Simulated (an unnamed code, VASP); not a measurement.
# MgPt2Se3: results and run times by method

The system is a crystal of composition MgPt2Se3. A relaxation of cell and atoms at the r²SCAN+rVV10 level (6 atoms, 6×6×6 k mesh) took 75 min in VASP, with 1 MPI rank on an Intel Xeon.

Starting cell: 6 atoms, space group P6/mmm, edges of 6.452, 6.452 and 3.566 Å, angles of 90°, 90° and 120°, 21.43 Å³ per atom. Relaxation of cell and atoms, run with VASP 6.6.1. Settings: plane waves to 660 eV with PAW (Mg, Pt, Se); a 6×6×6 k mesh; no spin polarisation. r²SCAN+rVV10 took 75 min with 1 MPI rank on an Intel Xeon. Result: relaxed volume 22.10 Å³/atom, no gap.

The time of r²SCAN+rVV10 includes a first relaxation with PBE, which took 11 min.

Starting cell: 6 atoms, space group P6/mmm, edges of 6.429, 6.429 and 3.548 Å, angles of 90°, 90° and 120°, 21.17 Å³ per atom. Relaxation of cell and atoms, run with the unnamed code. Settings: plane waves to 420 eV with PAW; a 6×6×6 k mesh; no spin polarisation; PBEsol. Result: relaxed volume 21.43 Å³/atom, no gap.

Each step of the r²SCAN+rVV10 run was launched with `mpirun -np 1 vasp_std > vasp.out`.

Times are wall-clock times, each measured once on a shared host, where other jobs can slow it. The unnamed code was a development build of December 2026. The results hold for the settings shown, and need not be converged.
